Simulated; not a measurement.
# AuAlCl4 at 2 levels of theory: results, times and hardware

The system is a crystal of composition AuAlCl4. A relaxation of cell and atoms at the r²SCAN+rVV10 level (6 atoms, 6×6×6 k mesh) finished in 2.7 min, on 2 threads of an AMD EPYC (Zen 3).

Starting cell: 6 atoms, space group R-3m, edges of 6.388 Å, angles of 49.4°, 23.02 Å³ per atom. Relaxation of cell and atoms, computed with an electronic-structure code. Further output: fields on a grid. Settings: plane waves to 500 eV with PAW; a 6×6×6 k mesh; no spin polarisation. r²SCAN+rVV10 took 2.7 min on 2 threads of an AMD EPYC (Zen 3). Result: relaxed volume 23.04 Å³/atom, gap 2.26 eV.

Starting cell: 6 atoms, space group R-3m, edges of 8.158 Å, angles of 34.3°, 25.61 Å³ per atom. Relaxation of cell and atoms, computed with an electronic-structure code. Settings: plane waves to 420 eV with PAW; a 6×6×6 k mesh; no spin polarisation. PBEsol took 94 s on 2 threads of an AMD EPYC (Zen 3). Result: relaxed volume 23.02 Å³/atom, gap 1.66 eV.

The r²SCAN+rVV10 run was launched with `dft run input.yaml --threads 2 --pin off --max-ram 2211MiB --backend cpu --events-out ev --progress --plain --runs-dir out`.

Times are wall-clock times, each measured once on a host shared with other jobs, which makes it rough. The times of the program are those of a development build of December 2026. Gaps are read on the k mesh, which can miss the band edges. Results belong to these settings; their convergence is not shown here.
